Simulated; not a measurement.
# Timings for GaO3: PBE, PBE0 and more

GaO3 has 4 atoms, and is taken here with a charge of +1 and with spin multiplicity 1. A run at the PBE0-D4/def2-TZVP level (141 basis functions) needed 1.3 s, on 4 threads of an Arm Neoverse V2, building on an earlier run. Every run below took under ten seconds.

Neighbour distances: Ga–O 1.65 to 1.93 Å, O–O 1.37 Å. Single points, run with an electronic-structure code. Settings: def2-TZVP (141 functions); no search from other starts; started from an earlier run. Hardware for each run: 4 threads of an Arm Neoverse V2.
- PBE-D4: 0.95 s; energy −2149.56640 hartree
- r²SCAN-D4: 2.4 s; energy −2149.93555 hartree
- PBE0-D4: 1.3 s; energy −2149.53121 hartree, HOMO–LUMO gap 1.27 eV

No ratio to PBE-D4 is drawn for r²SCAN-D4 or PBE0-D4, because of a start from an earlier run.

The PBE0-D4 run was launched with `dft run in.yaml --threads 4 --pin off --events-out ev --progress --plain --max-ram 3916MiB`.

Times are wall-clock times, each measured once on a host shared with other jobs, which makes it rough. The program was a development build of December 2026, and later builds may differ in speed. The results hold for the settings shown, and need not be converged.
